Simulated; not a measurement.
# How long does HSE06 take for InGa35N36?

The system is a supercell of composition InGa35N36 with a charge of +1 per cell. A run at the HSE06 level (72 atoms, 1×1×1 shifted k mesh) finished in 75 s, on one NVIDIA H100 GPU and 4 threads of an AMD EPYC 7R13 (Zen 3), building on an earlier run. Every run below took under five minutes.

Cell: 72 atoms, edges of 9.656, 9.656 and 10.487 Å, angles of 90°, 90° and 120°, 11.76 Å³ per atom. Single points with forces, run with an electronic-structure code. Settings: spin-polarised; total moment held. Each run used one NVIDIA H100 GPU and 4 threads of an AMD EPYC 7R13 (Zen 3).

| Method | Basis | k mesh | Gap (eV) | Largest force (eV/Å) | Net moment (μB) | Wall time | Notes |
| --- | --- | --- | --- | --- | --- | --- | --- |
| PBE | PAW (an earlier set), 420 eV | 2×2×2 shifted | none | 0.151 | 1.00 | 24 s | started from an earlier run; also populations, field gradients and analysis of states |
| r²SCAN | PAW (an earlier set), 500 eV | 2×2×2 shifted | none | 0.179 | 1.00 | 14 s |  |
| HSE06 | PAW (an earlier set), 420 eV | 1×1×1 shifted | 0.36 | 0.126 | 1.00 | 75 s | started from an earlier run; also populations, field gradients and analysis of states |

No ratio to PBE is drawn for r²SCAN or HSE06, since the runs differ in settings. At one k point in this cell, the results of HSE06 may be off.

Each time is the wall time of a single run on a shared host, where other jobs can slow it. Other jobs may have used the GPU too. The program was a development build of December 2026, and later builds may differ in speed. With spin, its times can include a search for a lower state. Gaps lie between the cell's highest filled and lowest empty level on the k mesh. The 1×1×1 mesh is coarse, and a denser one would cost more. The results hold for the settings shown, and need not be converged.
